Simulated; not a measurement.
# How long does r²SCAN take for Pt2Te3?

The system is a periodic cell of composition Pt2Te3. A run at the r²SCAN level (10 atoms, 8×8×2 k mesh) finished in 1.9 min, on 2 threads of an Intel Xeon Platinum 8259CL (Cascade Lake).

Cell: 10 atoms, edges of 4.017, 4.017 and 17.915 Å, angles of 96.5°, 96.5° and 60°, 24.83 Å³ per atom. Single points with forces and stress, run with an electronic-structure code. Settings: no spin polarisation.
- PBE (plane waves to 420 eV with PAW; 12×12×4 mesh; also analysis of states): 6.7 min on 4 threads of an Arm Neoverse N1; no gap, pressure 2.0 GPa, largest force 0.260 eV/Å
- PBEsol (plane waves to 500 eV with PAW; 8×8×2 mesh; also Bader charges and fields on a grid): 1.9 min on 2 threads of an Intel Xeon Platinum 8259CL (Cascade Lake); no gap, pressure −2.6 GPa, largest force 0.205 eV/Å
- r²SCAN (plane waves to 500 eV with PAW; 8×8×2 mesh; also Bader charges and fields on a grid): 1.9 min on 2 threads of an Intel Xeon Platinum 8259CL (Cascade Lake); no gap, pressure 0.0 GPa, largest force 0.098 eV/Å

No ratio to PBE is drawn for r²SCAN, since the runs differ in hardware and settings.

The r²SCAN run was launched with `dft run input.yaml --threads 2 --pin off --max-ram 4096MiB --backend cpu --events-out ev --progress --plain --runs-dir out`.

Times are wall-clock times, each measured once on a host shared with other jobs, which makes it rough. The times of the program are those of a development build of December 2026. Results belong to these settings; their convergence is not shown here.
